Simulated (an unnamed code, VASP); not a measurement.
SnSe at 2 levels of theory: results, times and hardware

The system is a crystal of composition SnSe. A relaxation of cell and atoms at the r²SCAN+rVV10 level (4 atoms, 8×8×8 k mesh) took 96 s in the unnamed code, on 2 threads of an Arm Neoverse V1.

Starting cell: 4 atoms, space group I4/mmm, edges of 6.947 Å, angles of 144.8°, 144.8° and 50.6°, 27.71 Å³ per atom. Relaxation of cell and atoms, computed with the unnamed code. Settings: plane waves to 500 eV with PAW; an 8×8×8 k mesh; no spin polarisation. r²SCAN+rVV10 took 96 s on 2 threads of an Arm Neoverse V1. Result: relaxed volume 28.44 Å³/atom, no gap.

The cell is the same as at the start above. Single point with forces and stress, run with VASP 6.6.1. Settings: plane waves to 520 eV with PAW (Se, Sn_d); an 8×8×8 k mesh; no spin polarisation; PBEsol with 1 MPI rank on an AMD EPYC 7R43 (Zen 3). Result: no gap, pressure 0.0 GPa, largest force 0.018 eV/Å.

A busy host probably lengthened the run of PBEsol.

The r²SCAN+rVV10 run was launched with:
    dft run input.yaml --threads 2 --pin off --max-ram 2211MiB --backend cpu --events-out ev --progress --plain --runs-dir out

Times are wall-clock times, each measured once on a host shared with other jobs, which makes it rough. The unnamed code was a development build of December 2026, and later builds may differ in speed. The results hold for the settings shown, and need not be converged.
